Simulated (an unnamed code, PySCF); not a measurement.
# C3H10OSi at 11 levels of theory: results, times and hardware

C3H10OSi has 15 atoms, and is taken here as neutral and with spin multiplicity 1. A run at the CCSD(T)/def2-SVP level (124 basis functions) needed 11 s in the unnamed code, on 4 threads of an Arm Neoverse V1, building on an earlier run.

Neighbour distances include: Si–O 1.67 Å, Si–C 1.86 to 1.88 Å, C–O 1.41 Å, Si–H 1.50 Å. Single points, run with the unnamed code. Settings: no search from other starts. Hardware for each run: 4 threads of an Arm Neoverse V1.

| Method | Basis | Energy (hartree) | Correlation energy (hartree) | HOMO–LUMO gap (eV) | Dipole (D) | Wall time | Notes |
| --- | --- | --- | --- | --- | --- | --- | --- |
| PBE-D4 | def2-TZVP (221 functions) | −484.79454 | – | 6.58 | 0.79 | 2.5 s | started from an earlier run; also forces |
| r²SCAN-D4 | def2-TZVP (221 functions) | −485.05673 | – | 7.41 | – | 4.0 s | started from an earlier run |
| HF | STO-3G (39 functions) | −477.54053 | – | 21.35 | – | 0.15 s |  |
| PBE0-D4 | def2-TZVP (221 functions) | −484.84846 | – | 8.91 | – | 3.4 s | started from an earlier run |
| r²SCAN0-D4 | def2-TZVP (221 functions) | −485.03386 | – | 9.51 | – | 4.4 s | started from an earlier run |
| ωB97M-V | def2-TZVP (221 functions) | −485.07035 | – | 12.68 | – | 9.0 s | started from an earlier run |
| MP2 | def2-TZVP (221 functions) | −484.23506 | −0.86817 | – | – | 2.5 s | 9 frozen orbitals; started from an earlier run |
| CCSD(T) | def2-SVP (124 functions) | −483.84343 | −0.80566 | – | – | 11 s | 9 frozen orbitals; started from an earlier run |

No ratio to PBE-D4/def2-TZVP is drawn for the higher levels, since the runs differ in settings.

Another geometry was used too. Neighbour distances include: Si–O 1.65 Å, Si–C 1.86 to 1.87 Å, C–O 1.40 Å, Si–H 1.50 Å. Single points, computed with PySCF 2.14.0. Each run used 1 thread of an Intel Xeon at 2.5 GHz (Skylake/Cascade Lake).

| Method | Basis | Energy (hartree) | HOMO–LUMO gap (eV) | Dipole (D) | Notes |
| --- | --- | --- | --- | --- | --- |
| SVWN5 | 6-311G** (158 functions) | −482.31486 | 6.58 | 0.90 | also forces |
| HF | def2-SVP (124 functions) | −483.03834 | 16.01 | 1.05 | also forces |
| PBE0 | def2-SVP (124 functions) | −484.51176 | 9.39 | 0.89 | also forces |
| B2PLYP | 3-21G (69 functions) | −482.06526 | – | – | 9 frozen orbitals |

The CCSD(T)/def2-SVP run was launched with `dft run in.yaml --threads 4 --pin off --events-out ev --progress --plain --max-ram 4787MiB`.

Each time is the wall time of a single run on a host shared with other jobs, which makes it rough. The times of the unnamed code are those of a development build of December 2026. Results belong to these settings; their convergence is not shown here.
